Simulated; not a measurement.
# Timings for C5H9N2O: HF and r²SCAN

C5H9N2O (SMILES CCOc1c[nH+]c[nH]1) has 17 atoms, and is taken here with a charge of +1 and with spin multiplicity 1. A run at the r²SCAN-D4/def2-SVP level (157 basis functions) finished in 1.9 s, on 4 threads of an Arm Neoverse V2. Every run below took under ten seconds.

Neighbour distances include: C–O 1.31 to 1.44 Å, C–N 1.32 to 1.37 Å, C–C 1.38 to 1.52 Å, N–H 1.01 Å. Single points, run with an electronic-structure code. Hardware for each run: 4 threads of an Arm Neoverse V2.

| Method | Basis | Energy (hartree) | Wall time | Notes |
| --- | --- | --- | --- | --- |
| r²SCAN-D4 | def2-SVP (157 functions) | −379.95170 | 1.9 s | no search from other starts |
| HF | STO-3G (49 functions) | −373.43961 | 0.18 s |  |

No cost ratio is given, since the runs differ in settings.

The r²SCAN-D4/def2-SVP run was launched with `dft run input.yaml --threads 4 --pin off --max-ram 7830MiB --events-out events.jsonl --progress --plain --runs-dir runs`.

Each time is the wall time of a single run on a host shared with other jobs, which makes it rough. The times of the program are those of a development build of December 2026. Unless noted, its times include a search for a lower state from other starts. Results belong to these settings; their convergence is not shown here.
